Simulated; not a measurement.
# MgCdO2 at 3 levels of theory: results, times and hardware

The system is a crystal of composition MgCdO2. A run at the HSE06 level (4 atoms, 6×6×6 k mesh) took 98 s, on 4 threads of an Arm Neoverse N1. Every run below took under five minutes.

Cell: 4 atoms, space group R-3m, edges of 5.543 Å, angles of 32.9°, 11.17 Å³ per atom. Single points with forces and stress, run with an electronic-structure code. Settings: no spin polarisation.

| Method | Basis | k mesh | Gap (eV) | Pressure (GPa) | Largest force (eV/Å) | Wall time | Hardware | Notes |
| --- | --- | --- | --- | --- | --- | --- | --- | --- |
| PBE | PAW, 420 eV | 6×6×6 | 1.49 | 5.4 | 0.135 | 1.1 s | 4 threads, Arm Neoverse N1 |  |
| r²SCAN | PAW, 500 eV | 8×8×8 | 2.07 | 0.0 | 0.000 | 4.6 s | 2 threads, Arm Neoverse V1 |  |
| HSE06 | PAW, 420 eV | 6×6×6 | 2.94 | −0.4 | 0.102 | 98 s | 4 threads, Arm Neoverse N1 | also bands on a path |

No ratio to PBE is drawn for r²SCAN or HSE06, since the runs differ in hardware or settings. From PBE to HSE06 the gap goes from 1.49 to 2.94 eV.

The HSE06 run was launched with `dft run input.yaml --threads 4 --pin off --max-ram 5529MiB --backend cpu --events-out ev --progress --plain --runs-dir out`.

Times are wall-clock times, each measured once on a shared host, where other jobs can slow it. The program was a development build of December 2026, and later builds may differ in speed. Gaps are read on the k mesh, which can miss the band edges. The results hold for the settings shown, and need not be converged.
